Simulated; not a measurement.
# Pt6 at 3 levels of theory: results, times and hardware

The system is a slab of composition Pt6. A relaxation of the atoms at the r²SCAN level (6 atoms, 18×18×1 k mesh) finished in 3.4 min, on 4 threads of an Arm Neoverse N1. Every run below took under five minutes.

Starting cell: 6 atoms, edges of 2.775, 2.775 and 28.328 Å, angles of 90°, 90° and 60°. Relaxations of the atoms, computed with an electronic-structure code. Further output: fields on a grid. Settings: an 18×18×1 k mesh; no spin polarisation.
- LDA (plane waves to 420 eV with PAW): 49 s on 4 threads of an Arm Neoverse V1; no gap
- PBEsol (plane waves to 420 eV with PAW): 54 s on 4 threads of an Arm Neoverse V1; no gap
- r²SCAN (plane waves to 500 eV with PAW): 3.4 min on 4 threads of an Arm Neoverse N1; no gap

No ratio to LDA is drawn for r²SCAN, since the runs differ in hardware and settings.

The r²SCAN run was launched with `dft run input.yaml --threads 4 --pin off --max-ram 8192MiB --backend cpu --events-out ev --progress --plain --runs-dir out`.

Each time is the wall time of a single run on a shared host, where other jobs can slow it. The program was a development build of December 2026, and later builds may differ in speed. Results belong to these settings; their convergence is not shown here.
